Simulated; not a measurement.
# Timings for SeS2: PBE, CCSDT(Q) and more

SeS2 has 3 atoms, and is taken here with a charge of +1 and with spin multiplicity 2. A run at the CCSDT(Q)/cc-pVDZ level (63 basis functions) finished in 3.0 min, on 1 thread of an Intel Xeon at 2.6 GHz. Every run below took under five minutes.

Neighbour distances: Se–S 2.04 Å. Single points, computed with an electronic-structure code. Settings: cc-pVDZ (63 functions). Hardware for each run: 1 thread of an Intel Xeon at 2.6 GHz.

| Method | Energy (hartree) | Correlation energy (hartree) | Wall time | Notes |
| --- | --- | --- | --- | --- |
| BLYP | −3197.61364 | – | 13 s | unrestricted |
| PBE | −3196.87106 | – | 11 s | unrestricted |
| r²SCAN | −3197.48795 | – | 58 s | unrestricted |
| HF | −3194.54125 | – | 14 s | unrestricted |
| B3LYP | −3197.61621 | – | 26 s | unrestricted |
| PBE0 | −3196.98719 | – | 16 s | unrestricted |
| ωB97M-V | −3197.36627 | – | 50 s | unrestricted |
| B2PLYP | −3196.84599 | – | 29 s | 24 frozen orbitals; unrestricted |
| MP2 | −3194.87612 | −0.33495 | 29 s | 19 frozen orbitals; unrestricted; density fitting |
| RPA@PBE | −3195.08658 | −0.64013 | 17 s | 24 frozen orbitals; unrestricted |
| CCSD(T) | −3194.93011 | −0.41675 | 67 s | 24 frozen orbitals; restricted open-shell |
| CCSDT(Q) | −3194.93484 | −0.42147 | 3.0 min | 24 frozen orbitals; restricted open-shell |

No ratio to PBE is drawn for the higher levels, because of different settings or searches for a lower state. ⟨S²⟩ of the unrestricted determinant reaches 1.51, against 0.75 for a pure spin state. CCSDT(Q) lies 4.73 millihartree below CCSD(T).

The CCSDT(Q) run was launched with `dft run in.yaml --threads 1 --pin off --events-out ev --progress --plain --max-ram 2393MiB`.

Times are wall-clock times, each measured once on a shared host, where other jobs can slow it. The times of the program are those of a development build of December 2026. Unless noted, its times include a search for a lower state from other starts. Results belong to these settings; their convergence is not shown here.
